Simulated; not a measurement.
# ScF2 at 2 levels of theory: results, times and hardware

The system is a crystal of composition ScF2. A run at the r²SCAN level (6 atoms, 6×6×10 k mesh) finished in 13 s, on 1 thread of an Intel Xeon Platinum 8375C (Ice Lake). Every run below took under a minute.

Cell: 6 atoms, space group P4_2/mnm, edges of 5.403, 5.403 and 2.881 Å, angles of 90°, 14.01 Å³ per atom. Single points with forces and stress, run with an electronic-structure code. Settings: a 6×6×10 k mesh; no spin polarisation. Each run used 1 thread of an Intel Xeon Platinum 8375C (Ice Lake).

| Method | Basis | Gap (eV) | Pressure (GPa) | Largest force (eV/Å) | Wall time | Notes |
| --- | --- | --- | --- | --- | --- | --- |
| PBE | PAW, 420 eV | none | 0.0 | 0.000 | 56 s | also bands on a path, DOS, Bader charges, populations and fields on a grid |
| r²SCAN | PAW, 500 eV | none | −2.6 | 0.227 | 13 s |  |

No cost ratio is given, since the runs differ in settings.

The r²SCAN run was launched with `dft run input.yaml --threads 1 --pin off --max-ram 2560MiB --backend cpu --events-out ev --progress --plain --runs-dir out`.

Times are wall-clock times, each measured once on a shared host, where other jobs can slow it. The program was a development build of December 2026, and later builds may differ in speed. The results hold for the settings shown, and need not be converged.
